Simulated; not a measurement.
# The cost of calculations on C4H3ClO3

C4H3ClO3 (SMILES O=C1OCC(=CCl)O1) has 11 atoms, and is taken here as neutral and with spin multiplicity 1. A run at the CCSD(T)/def2-SVP level (131 basis functions) took 24 s, on 4 threads of an Arm Neoverse V1.

Neighbour distances: C–Cl 1.73 Å, C–O 1.19 to 1.43 Å, C–C 1.34 to 1.50 Å, C–H 1.09 to 1.10 Å. Single points, run with an electronic-structure code. Each run used 4 threads of an Arm Neoverse V1.
- MP2 (def2-TZVPP, 301 functions; 12 frozen orbitals): 11 s; energy −838.95390 hartree, correlation energy −1.49447 hartree
- CCSD(T) (def2-SVP, 131 functions; 12 frozen orbitals): 24 s; energy −838.11454 hartree, correlation energy −1.26301 hartree

No cost ratio is given, since the runs differ in settings.

Another geometry was used too. Neighbour distances: C–Cl 1.71 Å, C–O 1.18 to 1.41 Å, C–C 1.33 to 1.51 Å, C–H 1.08 to 1.10 Å. Single point, computed with an electronic-structure code. Settings: def2-SVP (131 functions); no search from other starts. r²SCAN-D4 took 1.6 s on 4 threads of an Arm Neoverse V1. Result: energy −839.43736 hartree.

The CCSD(T)/def2-SVP run was launched with `dft run input.yaml --threads 4 --pin off --max-ram 7830MiB --events-out events.jsonl --progress --plain --runs-dir runs`.

Times are wall-clock times, each measured once on a shared host, where other jobs can slow it. The program was a development build of December 2026, and later builds may differ in speed. Unless noted, its times include a search for a lower state from other starts. Results belong to these settings; their convergence is not shown here.
